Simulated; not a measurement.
# What PBE and CCSD(T) cost for SiNH3Te

SiNH3Te has 6 atoms, and is taken here as neutral and with spin multiplicity 1. A run at the CCSD(T)/def2-TZVPP level (165 basis functions) took 57 s, on 2 threads of an Arm Neoverse V2.

Neighbour distances include: Si–Te 2.61 Å, N–Te 2.14 Å, Si–N 1.91 Å, Si–H 1.53 Å. Single points, computed with an electronic-structure code. Settings: def2-TZVPP (165 functions); core potential. Each one ran with 2 threads of an Arm Neoverse V2.
- PBE-D4: 2.4 s; energy −613.87747 hartree
- r²SCAN-D4: 4.1 s; energy −614.13582 hartree
- B3LYP-D4: 3.1 s; energy −614.21160 hartree
- PBE0-D4: 3.6 s; energy −613.92015 hartree, HOMO–LUMO gap 3.67 eV
- ωB97M-V: 13 s; energy −614.02083 hartree
- CCSD(T) (10 frozen orbitals): 57 s; energy −612.95570 hartree, correlation energy −0.81573 hartree

With matching settings and hardware, r²SCAN-D4 took about 1.7 times as long as PBE-D4, ωB97M-V about 5.2 times and CCSD(T) about 24 times.

The CCSD(T) run was launched with `dft run in.yaml --threads 2 --pin off --events-out ev --progress --plain --max-ram 4352MiB`.

Times are wall-clock times, each measured once on a host shared with other jobs, which makes it rough. The program was a development build of December 2026, and later builds may differ in speed. Unless noted, its times include a search for a lower state from other starts. Results belong to these settings; their convergence is not shown here.
